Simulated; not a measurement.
# Timings for C24H14O6S2: PBE and PBE0

C24H14O6S2 (SMILES Sc1ccc(-c2ccc(-c3ccc(-c4ccc(-c5ccc(-c6ccc(S)o6)o5)o4)o3)o2)o1) has 46 atoms, and is taken here as neutral and with spin multiplicity 3, which need not be its ground state. A run at the PBE0-D4/def2-TZVP level (1088 basis functions) took 17 s, on one NVIDIA H100 GPU and 2 threads of an AMD EPYC 7R13 (Zen 3). Every run below took under a minute.

Neighbour distances include: C–S 1.76 Å, C–O 1.36 to 1.38 Å, C–C 1.38 to 1.44 Å, S–H 1.36 Å. Single points, computed with an electronic-structure code. Settings: def2-TZVP (1088 functions); unrestricted; no search from other starts; density fitting. Each one ran with one NVIDIA H100 GPU and 2 threads of an AMD EPYC 7R13 (Zen 3).
- PBE-D4 (started from an earlier run): 13 s; energy −2169.23242 hartree
- PBE0-D4: 17 s; energy −2169.30195 hartree

No cost ratio is given, since the runs differ in settings.

The PBE0-D4 run was launched with `dft run in.yaml --threads 2 --pin off --events-out ev --progress --plain --max-ram 20480MiB --backend cuda --devices 0, --max-vram 18GiB`.

Times are wall-clock times, each measured once on a shared host, where other jobs can slow it. Other jobs may have used the GPU too. The program was a development build of December 2026, and later builds may differ in speed. The results hold for the settings shown, and need not be converged.
